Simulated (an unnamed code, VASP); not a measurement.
# How long does r²SCAN take for Fe2Cu?

The system is a crystal of composition Fe2Cu. A relaxation of cell and atoms at the r²SCAN level (3 atoms, 16×16×16 k mesh) finished in 7.0 min in the unnamed code, on 1 thread of an Arm Neoverse V2.

Starting cell: 3 atoms, space group Fm-3m, edges of 3.913 Å, angles of 120°, 120° and 90°, 14.13 Å³ per atom. Relaxation of cell and atoms, computed with the unnamed code. Further output: populations. Settings: plane waves to 500 eV with PAW; a 16×16×16 k mesh; spin-polarised. r²SCAN took 7.0 min on 1 thread of an Arm Neoverse V2. Result: relaxed volume 14.12 Å³/atom, no gap, net moment 5.87 μB.

Another cell: 3 atoms, space group Fm-3m, edges of 3.850 Å, angles of 120°, 120° and 90°, 13.46 Å³ per atom. Single point with populations, run with VASP 6.6.1. Settings: plane waves to 600 eV with PAW (Cu, Fe); a 6×6×6 k mesh; spin-polarised; PBEsol. Result: no gap, pressure 0.2 GPa, net moment 5.48 μB.

The r²SCAN run was launched with `dft run input.yaml --threads 1 --pin off --max-ram 2560MiB --backend cpu --events-out ev --progress --plain --runs-dir out`.

Times are wall-clock times, each measured once on a shared host, where other jobs can slow it. The times of the unnamed code are those of a development build of December 2026. With spin, its times can include a search for a lower state. Some runs may not have reached the lowest state. The results hold for the settings shown, and need not be converged.
